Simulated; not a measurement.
# What r²SCAN and CCSD(T) cost for C6H7FO2

C6H7FO2 (SMILES CCC1C(=O)OC=C1F) has 16 atoms, and is taken here as neutral and with spin multiplicity 1. A run at the CCSD(T)/def2-SVP level (161 basis functions) took 2.1 min, on 4 threads of an Arm Neoverse N1. Every run below took under five minutes.

Neighbour distances: C–F 1.34 Å, C–O 1.20 to 1.40 Å, C–C 1.35 to 1.54 Å, C–H 1.09 to 1.11 Å. Single points, computed with an electronic-structure code. Each one ran with 4 threads of an Arm Neoverse N1.
- MP2 (def2-TZVPP, 377 functions; 9 frozen orbitals): 24 s; energy −482.29107 hartree, correlation energy −1.67999 hartree
- CCSD(T) (def2-SVP, 161 functions; 9 frozen orbitals): 2.1 min; energy −481.49794 hartree, correlation energy −1.44937 hartree

No ratio is drawn from the two times, since the runs differ in settings.

Another geometry was used too. Neighbour distances: C–F 1.33 Å, C–O 1.19 to 1.37 Å, C–C 1.33 to 1.54 Å, C–H 1.07 to 1.09 Å. Single point, computed with an electronic-structure code. Settings: def2-SVP (161 functions); no search from other starts. r²SCAN-D4 took 3.9 s on 4 threads of an Arm Neoverse N1. Result: energy −482.50922 hartree.

The CCSD(T)/def2-SVP run was launched with `dft run input.yaml --threads 4 --pin off --max-ram 7830MiB --events-out events.jsonl --progress --plain --runs-dir runs`.

Times are wall-clock times, each measured once on a host shared with other jobs, which makes it rough. The program was a development build of December 2026, and later builds may differ in speed. Unless noted, its times include a search for a lower state from other starts. Results belong to these settings; their convergence is not shown here.
